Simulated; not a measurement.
# How long does CCSD(T) take for HfTe2?

HfTe2 has 3 atoms, and is taken here with a charge of +1 and with spin multiplicity 4, which need not be its ground state. A run at the CCSD(T)/def2-TZVP level (140 basis functions) finished in 56 s, on 4 threads of an Arm Neoverse V2, building on an earlier run. Every run below took under a minute.

Neighbour distances: Hf–Te 2.67 Å, Te–Te 3.40 Å. Single points, computed with an electronic-structure code. Settings: def2-TZVP (140 functions); unrestricted; no search from other starts; core potential; started from an earlier run. Each one ran with 4 threads of an Arm Neoverse V2.

| Method | Energy (hartree) | Correlation energy (hartree) | Wall time | Notes |
| --- | --- | --- | --- | --- |
| PBE-D4 | −583.83000 | – | 2.3 s |  |
| revPBE-D4 | −583.96847 | – | 2.1 s |  |
| r²SCAN-D4 | −584.04250 | – | 6.5 s |  |
| HF | −581.26377 | – | 4.1 s |  |
| BHLYP-D4 | −583.59189 | – | 9.5 s |  |
| HSE06-D4 | −583.81621 | – | 3.4 s |  |
| PBE0-D4 | −583.81903 | – | 3.8 s |  |
| RPA@PBE | −582.70177 | −1.50363 | 4.8 s | 8 frozen orbitals |
| CCSD(T) | −582.37825 | −1.11446 | 56 s | 8 frozen orbitals |

No ratio to PBE-D4 is drawn for the higher levels, because of different settings or a start from an earlier run.

The CCSD(T) run was launched with `dft run in.yaml --threads 4 --pin off --events-out ev --progress --plain --max-ram 3916MiB`.

Each time is the wall time of a single run on a host shared with other jobs, which makes it rough. The times of the program are those of a development build of December 2026. The results hold for the settings shown, and need not be converged.
